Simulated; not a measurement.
C2H8Se2Si at 10 levels of theory: results, times and hardware

C2H8Se2Si (SMILES C[Se][SiH2][Se]C) has 13 atoms, and is taken here as neutral and with spin multiplicity 1. A run at the CCSD(T)/def2-TZVPP level (312 basis functions) took 8.5 s, on one NVIDIA H100 GPU and 2 threads of an AMD EPYC 7R13 (Zen 3). Every run below took under ten seconds.

Neighbour distances: Si–Se 2.26 to 2.27 Å, C–Se 1.96 Å, Si–H 1.49 Å, C–H 1.09 Å. Single points, run with an electronic-structure code. Each run used one NVIDIA H100 GPU and 2 threads of an AMD EPYC 7R13 (Zen 3).

Method     Basis                       Energy (hartree)  Correlation energy (hartree)  HOMO–LUMO gap (eV)  Dipole (D)  Wall time  Notes
PBE-D4     def2-TZVPP (312 functions)  −5172.74055       –                             4.40                2.00        2.8 s      also forces
r²SCAN-D4  def2-TZVPP (312 functions)  −5173.62194       –                             4.93                2.17        4.5 s      also forces
B3LYP-D4   def2-TZVPP (312 functions)  −5173.83668       –                             5.93                2.04        4.5 s      also forces
PBE0-D4    def2-TZVPP (312 functions)  −5172.93995       –                             6.37                –           3.4 s
ωB97X-V    def2-TZVPP (312 functions)  −5173.20871       –                             10.63               –           5.0 s
B2PLYP     def2-TZVPP (312 functions)  −5172.75786       –                             –                   –           2.9 s      25 frozen orbitals
MP2        def2-QZVPP (602 functions)  −5170.88152       −1.66886                      –                   –           6.5 s      25 frozen orbitals
CCSD(T)    def2-TZVPP (312 functions)  −5170.22547       −1.12011                      –                   –           8.5 s      25 frozen orbitals

No ratio to PBE-D4/def2-TZVPP is drawn for the higher levels, because of different settings or a GPU on a shared host.

Another geometry was used too. Neighbour distances: Si–Se 2.27 Å, C–Se 1.96 Å, Si–H 1.49 Å, C–H 1.09 Å. Single points, computed with an electronic-structure code. Settings: def2-TZVPP (312 functions). Hardware for each run: 4 threads of an Intel Xeon Platinum 8175M (Skylake).

Method     Energy (hartree)  Correlation energy (hartree)  HOMO–LUMO gap (eV)  Wall time  Notes
revPBE-D4  −5173.27205       –                             4.34                5.0 s
RPA@PBE    −5170.70735       −1.67388                      –                   9.5 s      25 frozen orbitals

With matching settings and hardware, RPA@PBE took about 1.9 times as long as revPBE-D4.

The CCSD(T)/def2-TZVPP run was launched with:
    dft run in.yaml --threads 2 --pin off --events-out ev --progress --plain --max-ram 22528MiB --backend cuda --devices 0, --max-vram 18GiB

Times are wall-clock times, each measured once on a shared host, where other jobs can slow it. Other jobs may have used the GPU too. The times of the program are those of a development build of December 2026. Unless noted, its times include a search for a lower state from other starts. Results belong to these settings; their convergence is not shown here.
